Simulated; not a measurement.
# Timings for CH7ClMgOSi: LDA and B3LYP

CH7ClMgOSi has 12 atoms, and is taken here as neutral and with spin multiplicity 1. A geometry optimisation at the B3LYP-D4/6-31G* level (101 basis functions) needed 1.8 min, on 2 threads of an Arm Neoverse N1. Every run below took under five minutes.

Neighbour distances at the start include: Mg–Cl 2.39 Å, Si–O 1.67 Å, Mg–C 2.08 Å, Si–H 1.48 to 1.49 Å. No bond of normal length joins CH3ClMg and SiH4O, which come within 2.63 Å. Geometry optimisation, computed with an electronic-structure code. Settings: 6-31G* (101 functions). B3LYP-D4 took 1.8 min on 2 threads of an Arm Neoverse N1. Result: energy −1067.45605 hartree, dipole 5.17 D.

Neighbour distances at the start include: Mg–Cl 2.20 Å, Si–O 1.66 Å, Mg–C 2.15 Å, Si–H 1.49 to 1.50 Å. No bond of normal length joins CH3ClMg and SiH4O, which come within 2.13 Å. Geometry optimisation, computed with an electronic-structure code. Settings: def2-mTZVP (122 functions). LDA took 48 s on 4 threads of an Arm Neoverse N1. Result: energy −1062.91668 hartree, dipole 4.13 D.

The B3LYP-D4/6-31G* run was launched with `dft run input.yaml --threads 2 --pin off --max-ram 3072MiB --backend cpu --events-out ev --progress --plain --runs-dir out`.

Each time is the wall time of a single run on a shared host, where other jobs can slow it. The program was a development build of December 2026, and later builds may differ in speed. Unless noted, its times include a search for a lower state from other starts. Results belong to these settings; their convergence is not shown here.
